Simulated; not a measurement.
# The cost of calculations on GeSiH5OClF

GeSiH5OClF (SMILES F[SiH](Cl)[OH+][GeH3]) has 10 atoms, and is taken here with a charge of +1 and with spin multiplicity 1. A run at the CCSD(T)/def2-SVP level (121 basis functions) took 10 s, on 2 threads of an Intel Xeon 6975P-C (Granite Rapids). Every run below took under a minute.

Neighbour distances include: Ge–O 2.01 Å, Si–Cl 2.01 Å, Si–F 1.59 Å, Si–O 1.76 Å. Single points, run with an electronic-structure code. Each run used 2 threads of an Intel Xeon 6975P-C (Granite Rapids).
- PBE0 (def2-SVPD, 175 functions; also forces): 5.4 s; energy −3003.31986 hartree, HOMO–LUMO gap 8.02 eV
- MP2 (def2-TZVPP, 264 functions; 21 frozen orbitals): 5.7 s; energy −3002.08739 hartree, correlation energy −1.04386 hartree
- CCSD(T) (def2-SVP, 121 functions; 21 frozen orbitals): 10 s; energy −3001.16327 hartree, correlation energy −0.88069 hartree

No ratio to PBE0/def2-SVPD is drawn for MP2/def2-TZVPP or CCSD(T)/def2-SVP, since the runs differ in settings.

Another geometry was used too. Neighbour distances include: Ge–O 2.07 Å, Si–Cl 1.95 Å, Si–F 1.61 Å, Si–O 1.73 Å. Single point, computed with an electronic-structure code. Settings: def2-SVP (121 functions); no search from other starts. r²SCAN-D4 took 1.4 s on 2 threads of an Intel Xeon 6975P-C (Granite Rapids). Result: energy −3003.86656 hartree, HOMO–LUMO gap 6.78 eV.

The CCSD(T)/def2-SVP run was launched with `dft run input.yaml --threads 2 --pin off --max-ram 4350MiB --events-out events.jsonl --progress --plain --runs-dir runs`.

Times are wall-clock times, each measured once on a shared host, where other jobs can slow it. The times of the program are those of a development build of December 2026. Unless noted, its times include a search for a lower state from other starts. The results hold for the settings shown, and need not be converged.
